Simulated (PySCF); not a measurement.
# C6H9NOSi: results and run times by method

C6H9NOSi (SMILES CO[SiH2]c1ccncc1) has 18 atoms, and is taken here as neutral and with spin multiplicity 1. An NMR calculation at the PBE0/pcSseg-1 level (205 basis functions) finished in 87 s in PySCF, on 1 thread of an Arm Neoverse N1. Every run below took under five minutes.

Neighbour distances include: Si–O 1.66 Å, Si–C 1.87 Å, C–O 1.40 Å, C–N 1.33 Å. NMR calculations, run with PySCF 2.14.0 (with in-house routines). Settings: pcSseg-1 (205 functions); density fitting. Each one ran with 1 thread of an Arm Neoverse N1.
- PBE0 (also field gradients and fields on a grid): 87 s; mean C shielding 54.5 ppm, mean H shielding 25.27 ppm, HOMO–LUMO gap 6.07 eV
- ωB97X-D: 87 s; mean C shielding 53.7 ppm, mean H shielding 25.40 ppm, HOMO–LUMO gap 9.73 eV

No ratio is drawn from the two times, since the runs differ in settings.

Times are wall-clock times, each measured once on a host shared with other jobs, which makes it rough. Results belong to these settings; their convergence is not shown here.
